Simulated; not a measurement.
# The cost of calculations on Li2Cl3

Li2Cl3 has 5 atoms, and is taken here with a charge of −1 and with spin multiplicity 1. A run at the CCSD(T)/def2-TZVPPD level (197 basis functions) needed 11 s, on 4 threads of an AMD EPYC 9R45 (Zen 5), building on an earlier run. Every run below took under a minute.

Neighbour distances: Li–Cl 2.13 to 2.48 Å, Li–Li 2.73 Å. Single points, computed with an electronic-structure code. Settings: no search from other starts; started from an earlier run. Each one ran with 4 threads of an AMD EPYC 9R45 (Zen 5).

| Method | Basis | Energy (hartree) | Correlation energy (hartree) | HOMO–LUMO gap (eV) | Wall time | Notes |
| --- | --- | --- | --- | --- | --- | --- |
| PBE-D4 | def2-TZVPD (172 functions) | −1395.43121 | – | 3.30 | 0.60 s | also forces |
| revPBE-D4 | def2-TZVPD (172 functions) | −1395.78861 | – | 3.21 | 0.55 s |  |
| r²SCAN-D4 | def2-TZVPD (172 functions) | −1395.94464 | – | 4.05 | 0.90 s |  |
| PBE0-D4 | def2-TZVPD (172 functions) | −1395.55265 | – | 4.99 | 0.70 s |  |
| PBE-QIDH | def2-TZVPD (172 functions) | −1395.30921 | – | – | 1.1 s | 15 frozen orbitals |
| CCSD(T) | def2-TZVPPD (197 functions) | −1394.55333 | −0.76221 | – | 11 s | 15 frozen orbitals |

No ratio to PBE-D4/def2-TZVPD is drawn for the higher levels, since the runs differ in settings.

The CCSD(T)/def2-TZVPPD run was launched with `dft run in.yaml --threads 4 --pin off --events-out ev --progress --plain --max-ram 3916MiB`.

Times are wall-clock times, each measured once on a shared host, where other jobs can slow it. The program was a development build of December 2026, and later builds may differ in speed. The results hold for the settings shown, and need not be converged.
